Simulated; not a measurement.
# How long does CCSD(T) take for C5H7BGeO?

C5H7BGeO (SMILES O=CC1=[C]([GeH3])C=CB1) has 15 atoms, and is taken here as neutral and with spin multiplicity 1. A run at the CCSD(T)/def2-SVP level (165 basis functions) took 3.3 min, on 2 threads of an Arm Neoverse V1.

Neighbour distances include: Ge–C 1.96 Å, C–O 1.22 Å, C–C 1.35 to 1.51 Å, B–C 1.58 to 1.59 Å. Single points, computed with an electronic-structure code. Hardware for each run: 2 threads of an Arm Neoverse V1.

| Method | Basis | Energy (hartree) | Correlation energy (hartree) | Wall time | Notes |
| --- | --- | --- | --- | --- | --- |
| MP2 | def2-TZVPP (363 functions) | −2369.72227 | −1.35548 | 41 s | 16 frozen orbitals |
| CCSD(T) | def2-SVP (165 functions) | −2369.00575 | −1.22865 | 3.3 min | 16 frozen orbitals |

No ratio is drawn from the two times, since the runs differ in settings.

Another geometry was used too. Neighbour distances include: Ge–C 1.95 Å, C–O 1.22 Å, C–C 1.34 to 1.47 Å, B–C 1.57 to 1.58 Å. Single point, computed with an electronic-structure code. Settings: def2-SVP (165 functions); no search from other starts. r²SCAN-D4 took 5.7 s on 2 threads of an Arm Neoverse V1. Result: energy −2371.08329 hartree, HOMO–LUMO gap 1.55 eV.

The CCSD(T)/def2-SVP run was launched with `dft run input.yaml --threads 2 --pin off --max-ram 5220MiB --events-out events.jsonl --progress --plain --runs-dir runs`.

Times are wall-clock times, each measured once on a shared host, where other jobs can slow it. The times of the program are those of a development build of December 2026. Unless noted, its times include a search for a lower state from other starts. Results belong to these settings; their convergence is not shown here.
